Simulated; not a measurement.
# C2HMg at 6 levels of theory: results, times and hardware

C2HMg has 4 atoms, and is taken here as neutral and with spin multiplicity 2. A run at the CCSD(T)/def2-TZVPP level (108 basis functions) took 12 s, on 2 threads of an Arm Neoverse V2. Every run below took under a minute.

Neighbour distances: Mg–C 2.18 Å, C–C 1.26 Å, Mg–H 1.69 Å. Single points, run with an electronic-structure code. Settings: def2-TZVPP (108 functions); unrestricted. Each run used 2 threads of an Arm Neoverse V2.
- PBE-D4: 4.6 s; energy −276.51393 hartree
- r²SCAN-D4: 5.5 s; energy −276.66604 hartree
- B3LYP-D4: 2.0 s; energy −276.76497 hartree
- PBE0-D4: 2.0 s; energy −276.53069 hartree
- ωB97M-V: 16 s; energy −276.69484 hartree
- CCSD(T) (3 frozen orbitals): 12 s; energy −276.31244 hartree, correlation energy −0.51925 hartree

No ratio to PBE-D4 is drawn for the higher levels, because of different settings or searches for a lower state. The T1 diagnostic reaches 0.051, so coupled cluster is less dependable here than usual.

The CCSD(T) run was launched with `dft run in.yaml --threads 2 --pin off --events-out ev --progress --plain --max-ram 4352MiB`.

Times are wall-clock times, each measured once on a host shared with other jobs, which makes it rough. The program was a development build of December 2026, and later builds may differ in speed. Unless noted, its times include a search for a lower state from other starts. Results belong to these settings; their convergence is not shown here.
